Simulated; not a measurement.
GeSi2HClF at 3 levels of theory: results, times and hardware

GeSi2HClF (SMILES F[Si]1(Cl)[SiH]=[Ge]1) has 6 atoms, and is taken here as neutral and with spin multiplicity 2. A run at the CCSD(T)/def2-SVP level (105 basis functions) finished in 23 s, on 2 threads of an Intel Xeon 6975P-C (Granite Rapids). Every run below took under a minute.

Neighbour distances include: Ge–Si 2.24 to 2.38 Å, Si–Cl 2.07 Å, Si–Si 2.30 Å, Si–F 1.63 Å. Single points, run with an electronic-structure code. Settings: unrestricted. Hardware for each run: 2 threads of an Intel Xeon 6975P-C (Granite Rapids).

Method   Basis                       Energy (hartree)  Correlation energy (hartree)  Dipole (D)  Wall time  Notes
PBE0     def2-TZVPD (235 functions)  −3216.02164       –                             2.24        19 s       also forces
MP2      def2-TZVPP (219 functions)  −3213.75452       −0.88559                      –           41 s       25 frozen orbitals
CCSD(T)  def2-SVP (105 functions)    −3212.86376       −0.75896                      –           23 s       25 frozen orbitals

No ratio to PBE0/def2-TZVPD is drawn for MP2/def2-TZVPP or CCSD(T)/def2-SVP, since the runs differ in settings. ⟨S²⟩ of the unrestricted determinant reaches 0.97, against 0.75 for a pure spin state.

The CCSD(T)/def2-SVP run was launched with:
    dft run input.yaml --threads 2 --pin off --max-ram 4350MiB --events-out events.jsonl --progress --plain --runs-dir runs

Times are wall-clock times, each measured once on a shared host, where other jobs can slow it. The times of the program are those of a development build of December 2026. Unless noted, its times include a search for a lower state from other starts. The results hold for the settings shown, and need not be converged.
